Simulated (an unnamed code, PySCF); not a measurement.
# C4H5FO2S at 3 levels of theory: results, times and hardware

C4H5FO2S (SMILES O=S1(=O)C=C(F)CC1) has 13 atoms, and is taken here as neutral and with spin multiplicity 1.

Neighbour distances include: S–O 1.43 Å, C–S 1.79 to 1.83 Å, C–F 1.34 Å, C–C 1.32 to 1.52 Å. Single points, run with the unnamed code. Hardware for each run: 4 threads of an Arm Neoverse V1.

| Method | Basis | Energy (hartree) | Wall time | Notes |
| --- | --- | --- | --- | --- |
| r²SCAN-D4 | def2-SVP (141 functions) | −803.16028 | 2.2 s | no search from other starts |
| HF | STO-3G (49 functions) | −791.01509 | 0.22 s |  |

No cost ratio is given, since the runs differ in settings.

Neighbour distances include: S–O 1.43 Å, C–S 1.79 to 1.83 Å, C–F 1.34 Å, C–C 1.32 to 1.52 Å. NMR calculation with field gradients, computed with PySCF 2.14.0 (with in-house routines). Settings: pcSseg-1 (168 functions); density fitting; PBE0. Result: mean C shielding 89.9 ppm, mean H shielding 27.98 ppm, HOMO–LUMO gap 7.43 eV.

The r²SCAN-D4/def2-SVP run was launched with `dft run input.yaml --threads 4 --pin off --max-ram 7830MiB --events-out events.jsonl --progress --plain --runs-dir runs`.

Times are wall-clock times, each measured once on a host shared with other jobs, which makes it rough. The unnamed code was a development build of December 2026, and later builds may differ in speed. Unless noted, its times include a search for a lower state from other starts. The results hold for the settings shown, and need not be converged.
